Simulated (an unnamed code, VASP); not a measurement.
# Li2BrF at 7 levels of theory: results, times and hardware

The system is a crystal of composition Li2BrF. A run at the G₀W₀@PBE level (4 atoms, 4×4×4 k mesh) finished in 4.1 min in the unnamed code, on 2 threads of an Arm Neoverse V1.

Cell: 4 atoms, space group P4/mmm, edges of 3.552, 3.552 and 4.823 Å, angles of 90°, 15.22 Å³ per atom. Single points, computed with the unnamed code. Settings: no spin polarisation.

| Method | Basis | k mesh | Gap (eV) | Pressure (GPa) | Correlation energy (eV/atom) | Wall time | Hardware | Notes |
| --- | --- | --- | --- | --- | --- | --- | --- | --- |
| PBE | PAW, 420 eV | 6×6×4 | 5.53 | 1.0 | – | 1.0 s | 4 threads, Arm Neoverse N1 | also forces and stress |
| r²SCAN | PAW, 500 eV | 6×6×4 | 6.21 | 0.0 | – | 1.6 s | 2 threads, Intel Xeon Platinum 8488C (Sapphire Rapids) | also forces and stress |
| HSE06 | PAW, 420 eV | 4×4×4 | 6.79 | 0.2 | – | 18 s | 4 threads, Arm Neoverse V1 | also forces, stress and bands on a path |
| RPA@PBE | norm-conserving potentials, 1320 eV | 4×4×4 | – | – | −6.754 | 9.6 min | 1 × NVIDIA H100 + 2 threads, AMD EPYC 7R13 (Zen 3) | response to 272 eV, extrapolated |
| G₀W₀@HSE06 | PAW, 420 eV | 4×4×4 | 8.81 | – | – | 3.0 min | 2 threads, Arm Neoverse V1 | 228 empty bands; screening to 140 eV; contour deformation |
| G₀W₀@LDA | PAW, 420 eV | 4×4×4 | 7.99 | – | – | 59 s | 2 threads, Arm Neoverse V1 | 228 empty bands; screening to 140 eV; contour deformation |
| G₀W₀@PBE | PAW, 420 eV | 4×4×4 | 8.29 | – | – | 4.1 min | 2 threads, Arm Neoverse V1 | 420 empty bands; screening to 210 eV; contour deformation |

No ratio to PBE is drawn for the higher levels, since the runs differ in hardware and settings. The 8.81 eV of G₀W₀@HSE06 is a quasiparticle gap; its starting point has 6.79 eV.

The cell is the same as above. Single points, run with VASP 6.6.1. Settings: a 4×4×4 k mesh; no spin polarisation. Each run used 1 MPI rank on an AMD EPYC (Zen 5).

| Method | Basis | Gap (eV) | Pressure (GPa) | Notes |
| --- | --- | --- | --- | --- |
| PBE | PAW (Br, F, Li_sv), 750 eV | 5.52 | 0.9 | also forces and stress |
| r²SCAN | PAW (Br, F, Li_sv), 830 eV | 6.17 | −0.3 | also forces and stress |
| HSE06 | PAW (Br, F, Li_sv), 650 eV | 6.80 | −0.1 | also forces and stress |
| G₀W₀@PBE | PAW (Br_GW, F_GW, Li_GW), 500 eV | 8.26 | – | 236 bands; screening to 140 eV; PRECFOCK = Fast |

The 8.26 eV of G₀W₀@PBE is a quasiparticle gap; its starting point has 5.52 eV. r²SCAN and HSE06 include a first step with PBE.

Starting cell: 4 atoms, space group P4/mmm, edges of 3.586, 3.586 and 4.864 Å, angles of 90°, 15.64 Å³ per atom. Relaxation of cell and atoms, run with VASP 6.6.1. Settings: plane waves to 830 eV with PAW (Br, F, Li_sv); a 6×6×6 k mesh; no spin polarisation; r²SCAN with 1 MPI rank on an Intel Xeon. Result: relaxed volume 15.07 Å³/atom, gap 6.17 eV.

r²SCAN includes a first relaxation with PBE.

The G₀W₀@PBE (unnamed code) run was launched with `dft run input.yaml --threads 2 --pin off --max-ram 3686MiB --backend cpu --events-out ev --progress --plain --runs-dir out`.

Times are wall-clock times, each measured once on a shared host, where other jobs can slow it. Other jobs may have used the GPU too. The unnamed code was a development build of December 2026, and later builds may differ in speed. Gaps are read on the k mesh, which can miss the band edges. Results belong to these settings; their convergence is not shown here.
